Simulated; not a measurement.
The cost of calculations on GaSn3

The system is a crystal of composition GaSn3. A relaxation of cell and atoms at the r²SCAN level (4 atoms, 10×10×10 k mesh) needed 65 s, on 1 thread of an Arm Neoverse V2. Every run below took under five minutes.

Starting cell: 4 atoms, space group Pm-3m, edges of 4.664 Å, angles of 90°, 25.36 Å³ per atom. Relaxation of cell and atoms, run with an electronic-structure code. Settings: plane waves to 500 eV with PAW; a 10×10×10 k mesh; no spin polarisation. r²SCAN took 65 s on 1 thread of an Arm Neoverse V2. Result: relaxed volume 25.28 Å³/atom, no gap.

Starting cell: 4 atoms, space group Pm-3m, edges of 4.653 Å, angles of 90°, 25.18 Å³ per atom. Relaxation of cell and atoms, computed with an electronic-structure code. Settings: plane waves to 420 eV with PAW; a 10×10×10 k mesh; no spin polarisation. PBE took 37 s on 1 thread of an Intel Xeon Platinum 8488C (Sapphire Rapids). Result: relaxed volume 26.07 Å³/atom, no gap.

The r²SCAN run was launched with:
    dft run input.yaml --threads 1 --pin off --max-ram 2560MiB --backend cpu --events-out ev --progress --plain --runs-dir out

Each time is the wall time of a single run on a host shared with other jobs, which makes it rough. The times of the program are those of a development build of December 2026. Results belong to these settings; their convergence is not shown here.
